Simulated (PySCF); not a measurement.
# What ωB97X-D and PBE0 cost for C3H3GeN

C3H3GeN (SMILES C#[C][GeH2][C]#N) has 8 atoms, and is taken here as neutral and with spin multiplicity 1. An NMR calculation at the PBE0/pcSseg-1 level (124 basis functions) needed 9.7 s in PySCF, on 1 thread of an Arm Neoverse V1.

Neighbour distances include: Ge–C 1.89 to 1.93 Å, C–N 1.16 Å, C–C 1.21 Å, Ge–H 1.53 Å. NMR calculations, computed with PySCF 2.14.0 (with in-house routines). Settings: density fitting. Each run used 1 thread of an Arm Neoverse V1.

| Method | Basis | Mean C shielding (ppm) | Mean H shielding (ppm) | HOMO–LUMO gap (eV) | Wall time | Notes |
| --- | --- | --- | --- | --- | --- | --- |
| PBE0 | pcSseg-1 (124 functions) | 80.6 | 27.04 | 7.96 | 9.7 s | continuum solvent, chloroform; also field gradients |
| ωB97X-D | pcSseg-2 (249 functions) | 79.0 | 27.50 | 11.63 | 34 s |  |

No cost ratio is given, since the runs differ in settings.

Each time is the wall time of a single run on a shared host, where other jobs can slow it. The results hold for the settings shown, and need not be converged.
